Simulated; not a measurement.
# What PBEsol and r²SCAN cost for KNbCl6

The system is a crystal of composition KNbCl6. A relaxation of cell and atoms at the r²SCAN+rVV10 level (8 atoms, 4×4×4 k mesh) needed 28 s, on 4 threads of an Intel Xeon 6975P-C (Granite Rapids). Every run below took under a minute.

Starting cell: 8 atoms, space group R-3, edges of 7.242 Å, angles of 54.9°, 29.56 Å³ per atom. Relaxation of cell and atoms, computed with an electronic-structure code. Settings: plane waves to 500 eV with PAW; a 4×4×4 k mesh; no spin polarisation. r²SCAN+rVV10 took 28 s on 4 threads of an Intel Xeon 6975P-C (Granite Rapids). Result: relaxed volume 28.40 Å³/atom, gap 2.51 eV.

Starting cell: 8 atoms, space group R-3, edges of 7.140 Å, angles of 58.1°, 30.79 Å³ per atom. Relaxation of cell and atoms, run with an electronic-structure code. Settings: plane waves to 420 eV with PAW; a 4×4×4 k mesh; no spin polarisation. PBEsol took 15 s on 4 threads of an Intel Xeon 6975P-C (Granite Rapids). Result: relaxed volume 29.56 Å³/atom, gap 2.28 eV.

The r²SCAN+rVV10 run was launched with `dft run input.yaml --threads 4 --pin off --max-ram 4608MiB --backend cpu --events-out ev --progress --plain --runs-dir out`.

Each time is the wall time of a single run on a shared host, where other jobs can slow it. The program was a development build of December 2026, and later builds may differ in speed. Gaps are read on the k mesh, which can miss the band edges. Results belong to these settings; their convergence is not shown here.
